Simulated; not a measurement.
# Timings for C2H4OSi: CAM-B3LYP and B2PLYP

C2H4OSi has 8 atoms, and is taken here as neutral and with spin multiplicity 3, which need not be its ground state. A run at the B2PLYP/cc-pVDZ level (80 basis functions) took 9.5 s, on 2 threads of an Arm Neoverse V1. Every run below took under ten seconds.

Neighbour distances include: Si–O 1.71 Å, Si–C 1.83 to 2.14 Å, C–O 1.38 Å, C–C 1.34 Å. Single point with forces, run with an electronic-structure code. Settings: cc-pVTZ (180 functions); restricted open-shell; no search from other starts. CAM-B3LYP-D3(BJ)-ATM took 5.0 s on 2 threads of an Arm Neoverse V1. Result: energy −443.16812 hartree, dipole 1.48 D.

Another geometry was used too. Neighbour distances include: Si–O 1.63 Å, Si–C 1.86 to 2.08 Å, C–O 1.39 Å, C–C 1.22 Å. No bond of normal length joins C2H3OSi and H, which come within 1.34 Å. The geometry need not be a minimum. Single point with forces, run with an electronic-structure code. Settings: cc-pVDZ (80 functions); unrestricted. B2PLYP (8 frozen orbitals) took 9.5 s on 2 threads of an Arm Neoverse V1. Result: energy −442.76340 hartree.

The B2PLYP/cc-pVDZ run was launched with `dft run in.yaml --threads 2 --pin off --events-out ev --progress --plain --max-ram 4352MiB`.

Times are wall-clock times, each measured once on a shared host, where other jobs can slow it. The times of the program are those of a development build of December 2026. Unless noted, its times include a search for a lower state from other starts. Results belong to these settings; their convergence is not shown here.
